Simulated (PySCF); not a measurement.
# C3H3S6Yb: results and run times by method

C3H3S6Yb has 13 atoms, and is taken here as neutral and with spin multiplicity 1. A run at the TPSSh level (198 basis functions) finished in 26 s in PySCF, on 4 threads of an Arm Neoverse V1, building on an earlier run. Every run below took under a minute.

Neighbour distances: Yb–S 2.77 Å, Yb–C 3.06 Å, C–S 1.69 Å, C–H 1.10 Å. Single points with forces, run with PySCF 2.14.0. Settings: Yb lcecp-1-SVP with ECP59, S def2-SVP, C def2-SVP, H def2-SVP (198 functions); density fitting; 13 f electrons in the core, outside the multiplicity; started from an earlier run. Each run used 4 threads of an Arm Neoverse V1.

| Method | Energy (hartree) | HOMO–LUMO gap (eV) | Wall time |
| --- | --- | --- | --- |
| PBE | −2542.90617 | 2.80 | 16 s |
| revPBE | −2543.62790 | 2.84 | 16 s |
| TPSSh | −2544.17341 | 3.70 | 26 s |

No ratio to PBE is drawn for TPSSh, because of a start from an earlier run.

The TPSSh run was launched with `OMP_NUM_THREADS=4 python run.py`.

Times are wall-clock times, each measured once on a shared host, where other jobs can slow it. Results belong to these settings; their convergence is not shown here.
